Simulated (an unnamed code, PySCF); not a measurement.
# Timings for C3H2O2: KT3, ωB97X-D and more

C3H2O2 (SMILES C#CC(=O)O) has 7 atoms, and is taken here as neutral and with spin multiplicity 1. An NMR calculation at the ωB97X-D/pcSseg-2 level (208 basis functions) finished in 28 s in PySCF, on 1 thread of an Arm Neoverse N1.

Neighbour distances at the start: C–O 1.17 to 1.36 Å, C–C 1.19 to 1.44 Å, O–H 0.96 Å, C–H 1.08 Å. Geometry optimisations, computed with the unnamed code.

| Method | Basis | Energy (hartree) | Dipole (D) | Hardware | Notes |
| --- | --- | --- | --- | --- | --- |
| r²SCAN-D4 | def2-SVP (80 functions) | −265.56077 | 1.57 | 2 threads, Intel Xeon 6975P-C (Granite Rapids) |  |
| B3LYP-D4 | 6-31G (49 functions) | −265.81725 | 1.70 | 1 thread, Arm Neoverse V2 | no search from other starts |
| PBE0-D4 | def2-SVP (80 functions) | −265.41033 | 1.60 | 2 threads, AMD EPYC 9R45 (Zen 5) | unrestricted |

No ratio to r²SCAN-D4/def2-SVP is drawn for B3LYP-D4/6-31G or PBE0-D4/def2-SVP, since the runs differ in hardware and settings.

Another geometry was used too. Neighbour distances: C–O 1.20 to 1.34 Å, C–C 1.20 to 1.44 Å, O–H 0.97 Å, C–H 1.07 Å. NMR calculations, run with PySCF 2.14.0 (with in-house routines). Settings: pcSseg-2 (208 functions); density fitting. Hardware for each run: 1 thread of an Arm Neoverse N1.

| Method | Mean C shielding (ppm) | Mean H shielding (ppm) | HOMO–LUMO gap (eV) | Wall time |
| --- | --- | --- | --- | --- |
| KT3 | 85.4 | 27.37 | 4.56 | 34 s |
| ωB97X-D | 76.5 | 27.24 | 10.66 | 28 s |

At the same numerical settings on the same kind of machine, ωB97X-D took about 0.84 times as long as KT3. A ratio under one can come from fewer iterations or a quieter host.

The PBE0-D4/def2-SVP run was launched with `dft run input.yaml --threads 2 --pin off --max-ram 3072MiB --backend cpu --events-out ev --progress --plain --runs-dir out`.

Times are wall-clock times, each measured once on a host shared with other jobs, which makes it rough. The unnamed code was a development build of December 2026. The results hold for the settings shown, and need not be converged.
